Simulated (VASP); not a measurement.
# Timings for Cs2KCrTe6: PBE and PBE0

The system is a crystal of composition Cs2KCrTe6. A run at the PBE0 level (10 atoms, 2×2×2 k mesh) took 27 min in VASP, with 1 MPI rank on an Intel Xeon Platinum 8488C (Sapphire Rapids).

Cell: 10 atoms, space group Fm-3m, edges of 7.575 Å, angles of 60°, 30.73 Å³ per atom. Single points with forces and stress, computed with VASP 6.6.1. Settings: no spin polarisation.
- PBE (plane waves to 520 eV with PAW (Cr_pv, Cs_sv, K_sv, Te); 3×3×3 mesh): 6.0 min with 1 MPI rank on an Intel Xeon Platinum 8259CL (Cascade Lake); no gap, pressure 15.4 GPa, largest force 4.409 eV/Å
- PBE0 (plane waves to 400 eV with PAW (Cr_pv, Cs_sv, K_sv, Te); 2×2×2 mesh; PRECFOCK = Fast): 27 min with 1 MPI rank on an Intel Xeon Platinum 8488C (Sapphire Rapids); no gap, pressure 14.0 GPa, largest force 4.343 eV/Å

No ratio is drawn from the two times, since the runs differ in hardware and settings. The forces show that the atoms are well away from equilibrium. The time of PBE0 includes a first step with PBE, which took 69 s.

Each step of the PBE0 run was launched with `mpirun -np 1 vasp_std > vasp.out`.

Each time is the wall time of a single run on a host shared with other jobs, which makes it rough. The 2×2×2 mesh is coarse, and a denser one would cost more. The results hold for the settings shown, and need not be converged.
